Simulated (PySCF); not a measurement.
# How long does TPSS take for C4H8OS?

C4H8OS (SMILES SC1CCOC1) has 14 atoms, and is taken here as neutral and with spin multiplicity 1. A run at the TPSS/def2-TZVP level (240 basis functions) needed 11 s in PySCF, on 1 thread of an AMD EPYC 9R45 (Zen 5). Every run below took under a minute.

Neighbour distances include: C–S 1.83 Å, C–O 1.40 to 1.41 Å, C–C 1.53 to 1.54 Å, S–H 1.33 Å. Single points, computed with PySCF 2.14.0 (with in-house routines). Settings: density fitting. Each one ran with 1 thread of an AMD EPYC 9R45 (Zen 5).

| Method | Basis | Energy (hartree) | HOMO–LUMO gap (eV) | Dipole (D) | Wall time | Notes |
| --- | --- | --- | --- | --- | --- | --- |
| B97-D | pcseg-1 (128 functions) | −630.42020 | 5.42 | 2.49 | 2.5 s | continuum solvent, acetonitrile |
| TPSS | def2-TZVP (240 functions) | −630.80499 | 5.49 | 2.22 | 11 s | continuum solvent, tetrahydrofuran |

No cost ratio is given, since the runs differ in settings.

Times are wall-clock times, each measured once on a shared host, where other jobs can slow it. The results hold for the settings shown, and need not be converged.
